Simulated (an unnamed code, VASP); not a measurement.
# YSn23O48 at 3 levels of theory: results, times and hardware

The system is a supercell of composition YSn23O48. A run at the HSE06 level (72 atoms, 1×1×1 k mesh) needed 3.4 min in the unnamed code, on 8 threads of an Intel Xeon Platinum 8259CL (Cascade Lake), building on an earlier run.

Cell: 72 atoms, edges of 9.655, 9.655 and 9.714 Å, angles of 90°, 12.58 Å³ per atom. Single points with forces, computed with the unnamed code. Settings: spin-polarised; total moment held. Each one ran with 8 threads of an Intel Xeon Platinum 8259CL (Cascade Lake).
- PBE (plane waves to 420 eV with PAW (an earlier set); 2×2×2 shifted mesh; started from an earlier run; also populations, field gradients and analysis of states): 1.8 min; gap 0.07 eV, largest force 0.040 eV/Å, net moment 1.00 μB
- r²SCAN (plane waves to 500 eV with PAW (an earlier set); 1×1×1 mesh): 31 s; gap 0.11 eV, largest force 0.356 eV/Å, net moment 1.00 μB
- HSE06 (plane waves to 420 eV with PAW (an earlier set); 1×1×1 mesh; started from an earlier run; also populations, field gradients and analysis of states): 3.4 min; gap 0.39 eV, largest force 0.412 eV/Å, net moment 1.00 μB

No ratio to PBE is drawn for r²SCAN or HSE06, since the runs differ in settings. At one k point in this cell, the results of HSE06 may be off.

The cell is the same as above. Single point with forces, stress and populations, computed with VASP 6.6.1. Settings: plane waves to 580 eV with PAW (O, Sn_d, Y_sv); a 1×1×1 k mesh; spin-polarised; total moment held. r²SCAN result: pressure −4.9 GPa, largest force 0.238 eV/Å, net moment 1.00 μB.

The HSE06 run was launched with `dft run input.yaml --threads 8 --pin off --max-ram 19783MiB --backend cpu --events-out ev --progress --plain --runs-dir out`.

Times are wall-clock times, each measured once on a host shared with other jobs, which makes it rough. The times of the unnamed code are those of a development build of December 2026. With spin, its times can include a search for a lower state. Gaps lie between the cell's highest filled and lowest empty level on the k mesh. Results belong to these settings; their convergence is not shown here.
